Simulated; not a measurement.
# CH5ClSiTe: results and run times by method

CH5ClSiTe (SMILES ClC[SiH2][TeH]) has 9 atoms, and is taken here as neutral and with spin multiplicity 1. A run at the CCSD(T)/def2-TZVPP level (235 basis functions) took 2.3 min, on 4 threads of an Arm Neoverse V1.

Neighbour distances include: Si–Te 2.50 Å, C–Cl 1.79 Å, Si–C 1.88 Å, Te–H 1.66 Å. Single points, computed with an electronic-structure code. Settings: core potential. Each run used 4 threads of an Arm Neoverse V1.

| Method | Basis | Energy (hartree) | Correlation energy (hartree) | HOMO–LUMO gap (eV) | Dipole (D) | Wall time | Notes |
| --- | --- | --- | --- | --- | --- | --- | --- |
| PBE-D4 | def2-TZVPP (235 functions) | −1058.49234 | – | 4.06 | 1.10 | 2.4 s | also forces |
| r²SCAN-D4 | def2-TZVPP (235 functions) | −1058.91328 | – | 4.52 | 1.15 | 4.5 s | also forces |
| B3LYP-D4 | def2-TZVPP (235 functions) | −1059.03237 | – | 5.46 | 1.11 | 4.6 s | also forces |
| PBE0-D4 | def2-TZVPP (235 functions) | −1058.58453 | – | 5.91 | – | 3.1 s |  |
| ωB97X-V | def2-TZVPP (235 functions) | −1058.74908 | – | 10.11 | – | 8.0 s |  |
| B2PLYP | def2-TZVPP (235 functions) | −1058.41953 | – | – | – | 5.5 s | 15 frozen orbitals |
| MP2 | def2-QZVPP (429 functions) | −1057.45367 | −1.15628 | – | – | 17 s | 15 frozen orbitals |
| CCSD(T) | def2-TZVPP (235 functions) | −1057.28400 | −1.01204 | – | – | 2.3 min | 15 frozen orbitals |

With matching settings and hardware, r²SCAN-D4/def2-TZVPP took about 1.9 times as long as PBE-D4/def2-TZVPP, and B3LYP-D4/def2-TZVPP about 1.9 times. No ratio to PBE-D4/def2-TZVPP is drawn for the other higher levels, since the runs differ in settings.

The CCSD(T)/def2-TZVPP run was launched with `dft run in.yaml --threads 4 --pin off --events-out ev --progress --plain --max-ram 10444MiB`.

Times are wall-clock times, each measured once on a shared host, where other jobs can slow it. The program was a development build of December 2026, and later builds may differ in speed. Unless noted, its times include a search for a lower state from other starts. The results hold for the settings shown, and need not be converged.
